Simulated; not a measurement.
The cost of calculations on C6HF4

C6HF4 (SMILES Fc1[c]cc(F)c(F)c1F) has 11 atoms, and is taken here as neutral and with spin multiplicity 2. A run at the B2PLYP/def2-TZVPPD level finished in 39 s, on 8 threads of an Intel Xeon Platinum 8488C (Sapphire Rapids). Every run below took under a minute.

Neighbour distances: C–F 1.32 to 1.33 Å, C–C 1.36 to 1.39 Å, C–H 1.08 Å. Single points, run with an electronic-structure code. Settings: def2-TZVPPD; unrestricted. Hardware for each run: 8 threads of an Intel Xeon Platinum 8488C (Sapphire Rapids).

Method     Energy (hartree)  Wall time  Notes
LDA        −624.17017        10 s
PBE-D4     −628.11771        11 s
r²SCAN-D4  −628.47430        13 s
B3LYP-D4   −628.76848        15 s
PBE0-D4    −628.11816        12 s
ωB97M-V    −628.58980        53 s
B2PLYP     −628.34835        39 s       10 frozen orbitals

No ratio to PBE-D4 is drawn for the higher levels, because of searches for a lower state.

The B2PLYP run was launched with:
    dft run input.yaml --threads 8 --pin off --max-ram 22528MiB --backend cpu --events-out ev --progress --plain --runs-dir out

Times are wall-clock times, each measured once on a shared host, where other jobs can slow it. The times of the program are those of a development build of December 2026. Unless noted, its times include a search for a lower state from other starts. Results belong to these settings; their convergence is not shown here.
